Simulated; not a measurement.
# The cost of calculations on CH2BLiMg

CH2BLiMg has 6 atoms, and is taken here as neutral and with spin multiplicity 1. A run at the r²SCAN-D4/def2-SVP level (65 basis functions) needed 4.2 s, on 1 thread of an Intel Xeon at 2.5 GHz (Skylake/Cascade Lake). Every run below took under ten seconds.

Neighbour distances include: Mg–B 2.13 Å, B–C 1.44 Å, Li–C 2.45 Å, Li–B 1.94 Å. Single points, computed with an electronic-structure code. Hardware for each run: 1 thread of an Intel Xeon at 2.5 GHz (Skylake/Cascade Lake).
- r²SCAN-D4 (def2-SVP, 65 functions; no search from other starts): 4.2 s; energy −271.43606 hartree
- HF (STO-3G, 26 functions): 0.66 s; energy −267.19674 hartree

No cost ratio is given, since the runs differ in settings.

The r²SCAN-D4/def2-SVP run was launched with `dft run input.yaml --threads 1 --pin off --max-ram 2610MiB --events-out events.jsonl --progress --plain --runs-dir runs`.

Times are wall-clock times, each measured once on a host shared with other jobs, which makes it rough. The program was a development build of December 2026, and later builds may differ in speed. Unless noted, its times include a search for a lower state from other starts. The results hold for the settings shown, and need not be converged.
